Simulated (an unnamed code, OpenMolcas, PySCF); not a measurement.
# The cost of calculations on C6H12

C6H12 (SMILES CCC=C(C)C) has 18 atoms, and is taken here as neutral and with spin multiplicity 1. A run at the CCSD(T)/def2-TZVPP level (354 basis functions) took 7.0 s in the unnamed code, on one NVIDIA H100 GPU and 2 threads of an AMD EPYC 7R13 (Zen 3).

Neighbour distances: C–C 1.33 to 1.53 Å, C–H 1.09 to 1.10 Å. Single points, computed with the unnamed code. Hardware for each run: one NVIDIA H100 GPU and 2 threads of an AMD EPYC 7R13 (Zen 3).

| Method | Basis | Energy (hartree) | Correlation energy (hartree) | HOMO–LUMO gap (eV) | Dipole (D) | Wall time | Notes |
| --- | --- | --- | --- | --- | --- | --- | --- |
| LDA | def2-TZVPP (354 functions) | −233.68794 | – | 5.21 | – | 3.3 s |  |
| revPBE-D4 | def2-TZVPP (354 functions) | −235.90588 | – | 5.29 | – | 3.3 s |  |
| B97M-V | def2-TZVPP (354 functions) | −235.94842 | – | 5.76 | – | 7.0 s |  |
| r²SCAN-D4 | def2-TZVPP (354 functions) | −235.78920 | – | 5.71 | 0.29 | 4.7 s | also forces |
| HSE06-D4 | def2-TZVPP (354 functions) | −235.63713 | – | 6.58 | – | 4.0 s |  |
| PBE0-D4 | def2-TZVPP (354 functions) | −235.65314 | – | 7.36 | – | 6.0 s |  |
| ωB97X-V | def2-TZVPP (354 functions) | −235.87152 | – | 11.77 | – | 3.8 s |  |
| B2PLYP | def2-TZVPP (354 functions) | −235.70790 | – | – | – | 3.7 s | 6 frozen orbitals |
| MP2 | def2-QZVPP (702 functions) | −235.37814 | −1.09801 | – | – | 5.5 s | 6 frozen orbitals |
| RPA@PBE | def2-TZVPP (354 functions) | −235.95411 | −1.74039 | – | – | 3.5 s | 6 frozen orbitals |
| CCSD(T) | def2-TZVPP (354 functions) | −235.41110 | −1.14193 | – | – | 7.0 s | 6 frozen orbitals |

No ratio to LDA/def2-TZVPP is drawn for the higher levels, because of different settings or a GPU on a shared host.

Another geometry was used too. Neighbour distances: C–C 1.33 to 1.53 Å, C–H 1.08 to 1.09 Å. NMR calculations with field gradients, computed with PySCF 2.14.0 (with in-house routines). Settings: pcSseg-1 (162 functions); density fitting. Each one ran with 1 thread of an AMD EPYC 7R43 (Zen 3).

| Method | Mean C shielding (ppm) | Mean H shielding (ppm) | HOMO–LUMO gap (eV) | Notes |
| --- | --- | --- | --- | --- |
| LDA | 121.3 | 29.25 | 5.34 | continuum solvent, methanol |
| PBE0 | 126.2 | 29.79 | 7.48 |  |

Neighbour distances: C–C 1.33 to 1.53 Å, C–H 1.08 to 1.09 Å. Single points, computed with OpenMolcas 26.06.

| Method | Basis | Energy (hartree) | HOMO–LUMO gap (eV) | Dipole (D) |
| --- | --- | --- | --- | --- |
| N12 | ANO-L-VDZ (78 functions) | −235.79348 | 5.02 | 0.29 |
| M06-L | ANO-L-VDZP (144 functions) | −235.87859 | 5.73 | 0.27 |

The CCSD(T)/def2-TZVPP run was launched with `dft run in.yaml --threads 2 --pin off --events-out ev --progress --plain --max-ram 22528MiB --backend cuda --devices 0, --max-vram 18GiB`.

Times are wall-clock times, each measured once on a shared host, where other jobs can slow it. Other jobs may have used the GPU too. The unnamed code was a development build of December 2026, and later builds may differ in speed. Unless noted, its times include a search for a lower state from other starts. The results hold for the settings shown, and need not be converged.
